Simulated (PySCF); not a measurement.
# C7H10O: results and run times by method

C7H10O (SMILES O=CC1C2CCC1C2) has 18 atoms, and is taken here as neutral and with spin multiplicity 1. A TDDFT calculation at the PBE0/def2-SVPD level (243 basis functions) took 23 s in PySCF, on 1 thread of an AMD EPYC 9R45 (Zen 5). Every run below took under a minute.

Neighbour distances: C–O 1.20 Å, C–C 1.49 to 1.55 Å, C–H 1.09 to 1.11 Å. TDDFT calculations with polarisability, run with PySCF 2.14.0 (with in-house routines). Settings: density fitting. Hardware for each run: 1 thread of an AMD EPYC 9R45 (Zen 5).
- KT2 (STO-3G, 50 functions; 6 singlets): 4.7 s; lowest singlet excitation 4.32 eV, HOMO–LUMO gap 4.10 eV
- PBE0 (def2-SVPD, 243 functions; 6 singlets and 2 triplets): 23 s; lowest singlet excitation 4.23 eV, HOMO–LUMO gap 6.55 eV

No cost ratio is given, since the runs differ in settings.

Each time is the wall time of a single run on a shared host, where other jobs can slow it. The results hold for the settings shown, and need not be converged.
